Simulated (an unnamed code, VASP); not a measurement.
# The cost of calculations on Cu19Ge

The system is a slab of composition Cu19Ge. A relaxation of the atoms at the r²SCAN+rVV10 level (20 atoms, 6×6×1 k mesh) took 2.4 min in the unnamed code, on 4 threads of an Intel Xeon 6975P-C (Granite Rapids).

Starting cell: 20 atoms, edges of 5.040, 5.040 and 20.230 Å, angles of 90°, 90° and 120°. Relaxation of the atoms, run with the unnamed code. Settings: plane waves to 500 eV with PAW (an earlier set); a 6×6×1 k mesh; no spin polarisation. r²SCAN+rVV10 took 2.4 min on 4 threads of an Intel Xeon 6975P-C (Granite Rapids). Result: no gap.

Another structure of this composition, at the start: 20 atoms, edges of 4.975, 4.975 and 20.124 Å, angles of 90°, 90° and 120°. Relaxation of the atoms, computed with VASP 6.6.1. Settings: plane waves to 520 eV with PAW (Cu, Ge_d); a 6×6×1 k mesh; no spin polarisation; LDA. Result: no gap.

The r²SCAN+rVV10 run was launched with `dft run input.yaml --threads 4 --pin off --max-ram 10240MiB --backend cpu --events-out ev --progress --plain --runs-dir out`.

Each time is the wall time of a single run on a shared host, where other jobs can slow it. The unnamed code was a development build of December 2026, and later builds may differ in speed. The results hold for the settings shown, and need not be converged.
